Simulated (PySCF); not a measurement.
# The cost of calculations on C3H6Cl2OSi

C3H6Cl2OSi (SMILES C=C(O[SiH3])C(Cl)Cl) has 13 atoms, and is taken here as neutral and with spin multiplicity 1. An NMR calculation at the B3LYP/pcSseg-2 level (357 basis functions) needed 2.4 min in PySCF, on 1 thread of an Arm Neoverse N1. Every run below took under five minutes.

Neighbour distances include: C–Cl 1.77 to 1.79 Å, Si–O 1.68 Å, C–O 1.35 Å, C–C 1.34 to 1.51 Å. NMR calculations, computed with PySCF 2.14.0 (with in-house routines). Settings: density fitting. Each one ran with 1 thread of an Arm Neoverse N1.

| Method | Basis | Mean C shielding (ppm) | Mean H shielding (ppm) | HOMO–LUMO gap (eV) | Wall time | Notes |
| --- | --- | --- | --- | --- | --- | --- |
| B3LYP | pcSseg-2 (357 functions) | 60.7 | 26.29 | 6.26 | 2.4 min |  |
| PBE0 | pcSseg-1 (170 functions) | 69.8 | 26.06 | 6.73 | 37 s | continuum solvent, dichloromethane |

No cost ratio is given, since the runs differ in settings.

Times are wall-clock times, each measured once on a shared host, where other jobs can slow it. Results belong to these settings; their convergence is not shown here.
